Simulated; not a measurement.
B4I at 2 levels of theory: results, times and hardware

The system is a crystal of composition B4I. A run at the r²SCAN level (5 atoms, 12×12×6 k mesh) took 10 s, on 1 thread of an Intel Xeon 6975P-C (Granite Rapids). Every run below took under a minute.

Starting cell: 5 atoms, space group P6mm, edges of 3.408, 3.408 and 6.582 Å, angles of 90°, 90° and 120°, 13.24 Å³ per atom. Relaxation of cell and atoms, run with an electronic-structure code. Settings: plane waves to 420 eV with PAW; a 6×6×4 k mesh; no spin polarisation. PBE took 7.5 s on 1 thread of an Intel Xeon 6975P-C (Granite Rapids). Result: relaxed volume 13.37 Å³/atom, no gap.

Another cell: 5 atoms, space group P6mm, edges of 3.403, 3.403 and 6.827 Å, angles of 90°, 90° and 120°, 13.69 Å³ per atom. Single point with forces and stress, run with an electronic-structure code. Settings: plane waves to 500 eV with PAW; a 12×12×6 k mesh; no spin polarisation. r²SCAN took 10 s on 1 thread of an Intel Xeon 6975P-C (Granite Rapids). Result: no gap, pressure −0.7 GPa, largest force 0.159 eV/Å.

The r²SCAN run was launched with:
    dft run input.yaml --threads 1 --pin off --max-ram 2560MiB --backend cpu --events-out ev --progress --plain --runs-dir out

Times are wall-clock times, each measured once on a shared host, where other jobs can slow it. The times of the program are those of a development build of December 2026. The results hold for the settings shown, and need not be converged.
